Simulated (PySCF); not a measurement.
How long does B3LYP take for RbHCl?

RbHCl has 3 atoms, and is taken here with a charge of +1 and with spin multiplicity 1. A run at the B3LYP-D3(BJ)/def2-TZVP level (76 basis functions) took 1.3 s in PySCF, on 1 thread of an Arm Neoverse N1. Every run below took under ten seconds.

Neighbour distances: Rb–Cl 3.32 Å, Cl–H 1.29 Å. Single points, run with PySCF 2.14.0 (with in-house routines). Settings: def2-TZVP (76 functions); density fitting; core potential. Each one ran with 1 thread of an Arm Neoverse N1.

Method         Energy (hartree)  HOMO–LUMO gap (eV)  Wall time
OPBE           −484.81646        6.56                1.8 s
PBE-D3(BJ)     −484.56273        6.54                1.8 s
r²SCAN-D3(BJ)  −484.74043        7.78                3.2 s
HF             −483.76817        13.71               0.37 s
B3LYP-D3(BJ)   −484.78665        7.99                1.3 s
HSE06          −484.61862        7.91                2.3 s
PBE0-D3(BJ)    −484.60268        8.64                1.3 s

No ratio to PBE-D3(BJ) is drawn for the higher levels, because of different settings or a very short run.

Each time is the wall time of a single run on a shared host, where other jobs can slow it. The results hold for the settings shown, and need not be converged.
